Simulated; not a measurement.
# How long does PBE0 take for C11H20GaN?

C11H20GaN has 33 atoms, and is taken here with a charge of +1 and with spin multiplicity 2. A run at the PBE0-D4/def2-SVP level (300 basis functions) took 33 s, on 4 threads of an AMD EPYC 7B13 (Zen 3). Every run below took under a minute.

Neighbour distances include: Ga–N 2.16 Å, Ga–C 2.02 Å, C–N 1.35 Å, C–C 1.40 to 1.54 Å. Single points, run with an electronic-structure code. Settings: def2-SVP (300 functions); unrestricted; no search from other starts. Each run used 4 threads of an AMD EPYC 7B13 (Zen 3).

| Method | Energy (hartree) | Wall time | Notes |
| --- | --- | --- | --- |
| PBE-D4 | −2409.04105 | 13 s | started from an earlier run |
| PBE0-D4 | −2409.14186 | 33 s |  |

No cost ratio is given, since the runs differ in settings.

The PBE0-D4 run was launched with `dft run in.yaml --threads 4 --pin off --events-out ev --progress --plain --max-ram 6963MiB`.

Each time is the wall time of a single run on a shared host, where other jobs can slow it. The times of the program are those of a development build of December 2026. The results hold for the settings shown, and need not be converged.
